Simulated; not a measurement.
How long does r²SCAN take for Cd5Zn11Te10Se6?

The system is an interface cell of composition Cd5Zn11Te10Se6. A run at the r²SCAN level (32 atoms, 6×6×1 k mesh) needed 94 s, on 4 threads of an Intel Xeon 6975P-C (Granite Rapids). Every run below took under five minutes.

Cell: 32 atoms, edges of 4.306, 4.306 and 47.894 Å, angles of 90°. Single points, run with an electronic-structure code. Settings: a 6×6×1 k mesh; no spin polarisation. Each run used 4 threads of an Intel Xeon 6975P-C (Granite Rapids).

Method  Basis        Gap (eV)  Wall time  Notes
PBE     PAW, 420 eV  0.69      60 s
r²SCAN  PAW, 500 eV  1.06      94 s       also fields on a grid

No ratio is drawn from the two times, since the runs differ in settings.

The r²SCAN run was launched with:
    dft run input.yaml --threads 4 --pin off --max-ram 11776MiB --backend cpu --events-out ev --progress --plain --runs-dir out

Each time is the wall time of a single run on a shared host, where other jobs can slow it. The program was a development build of December 2026, and later builds may differ in speed. Gaps lie between the cell's highest filled and lowest empty level on the k mesh. Results belong to these settings; their convergence is not shown here.
